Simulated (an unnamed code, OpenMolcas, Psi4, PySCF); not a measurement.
The cost of calculations on C2H3N

C2H3N has 6 atoms, and is taken here with a charge of +1 and with spin multiplicity 2. A run at the CCSD(T)/def2-TZVP level (111 basis functions) took 3.2 min in the unnamed code, on 1 thread of an Arm Neoverse V1.

Neighbour distances: C–N 1.15 Å, C–C 1.45 Å, C–H 1.09 Å. Single points, run with the unnamed code. Settings: def2-TZVP (111 functions); unrestricted. Each run used 1 thread of an Arm Neoverse V1.

Method    Energy (hartree)  Correlation energy (hartree)  Wall time  Notes
PBE       −132.18892        –                             37 s
SVWN5     −131.17093        –                             20 s
r²SCAN    −132.27836        –                             4.6 min
HF        −131.57624        –                             48 s
B3LYP     −132.36014        –                             2.2 min
HSE06     −132.18623        –                             2.2 min
PBE0      −132.19335        –                             2.3 min
PBE-QIDH  −132.15967        –                             5.0 min    3 frozen orbitals
MP2       −132.00975        −0.43350                      73 s       3 frozen orbitals
RPA@PBE   −132.29629        −0.76689                      53 s       3 frozen orbitals
CCSD(T)   −132.06400        −0.48776                      3.2 min    3 frozen orbitals

No ratio to PBE is drawn for the higher levels, because of different settings or searches for a lower state. MP2 gives 89 % of the correlation energy of CCSD(T).

The geometry is the same as above. Single points, run with Psi4 1.11. Settings: def2-TZVP (111 functions); unrestricted.

Method  Energy (hartree)  Correlation energy (hartree)  Notes
PBE     −132.18889        –
r²SCAN  −132.27833        –                             also forces
HF      −131.57624        –                             also forces
PBE0    −132.19335        –                             also forces
B2PLYP  −132.23854        –                             3 frozen orbitals; density fitting for correlation
MP2     −132.00975        −0.43350                      3 frozen orbitals
MP3     −132.03907        −0.46283                      3 frozen orbitals
CCSD    −132.04396        −0.46772                      3 frozen orbitals

MP2 gives 93 % of the correlation energy of CCSD.

The geometry is the same as above. Single points, run with PySCF 2.14.0. Settings: def2-TZVP (111 functions); unrestricted.

Method   Energy (hartree)  Correlation energy (hartree)  Notes
PBE      −132.18889        –
r²SCAN   −132.27833        –
B3LYP    −132.36013        –
B2PLYP   −132.23856        –                             3 frozen orbitals
CCSD(T)  −132.06400        −0.48776                      3 frozen orbitals

The geometry is the same as above. Single points, run with OpenMolcas 26.06. Settings: def2-TZVP (111 functions); unrestricted. Each one ran with 1 thread of an Arm Neoverse V1.

Method  Energy (hartree)
PBE     −132.18892
TPSS    −132.38397
HF      −131.57624
B3LYP   −132.36013

The CCSD(T) (unnamed code) run was launched with:
    dft run molecule.yaml --threads 1 --pin off --max-ram 3480MiB --events-out events.jsonl --progress --plain --runs-dir runs

Each time is the wall time of a single run on a shared host, where other jobs can slow it. The times of the unnamed code are those of a development build of December 2026. Unless noted, its times include a search for a lower state from other starts. Results belong to these settings; their convergence is not shown here.
